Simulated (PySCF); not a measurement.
# Timings for C3H9Cl3Si2: WP04, PBE0 and more

C3H9Cl3Si2 (SMILES C[Si](C)(Cl)[Si](C)(Cl)Cl) has 17 atoms, and is taken here as neutral and with spin multiplicity 1. An NMR calculation at the PBE0/pcSseg-1 level (216 basis functions) finished in 50 s in PySCF, on 1 thread of an Intel Xeon 6975P-C (Granite Rapids). Every run below took under a minute.

Neighbour distances: Si–Cl 2.08 to 2.10 Å, Si–Si 2.33 Å, Si–C 1.86 to 1.87 Å, C–H 1.10 Å. NMR calculations, computed with PySCF 2.14.0 (with in-house routines). Settings: pcSseg-1 (216 functions); density fitting; continuum solvent, chloroform. Each run used 1 thread of an Intel Xeon 6975P-C (Granite Rapids).
- PBE0: 50 s; mean C shielding 181.7 ppm, mean H shielding 30.51 ppm, HOMO–LUMO gap 7.50 eV
- WP04: 34 s; mean C shielding 169.2 ppm, mean H shielding 30.80 ppm, HOMO–LUMO gap 6.86 eV
- ωB97X-D: 46 s; mean C shielding 182.0 ppm, mean H shielding 30.64 ppm, HOMO–LUMO gap 11.03 eV

Each time is the wall time of a single run on a host shared with other jobs, which makes it rough. The results hold for the settings shown, and need not be converged.
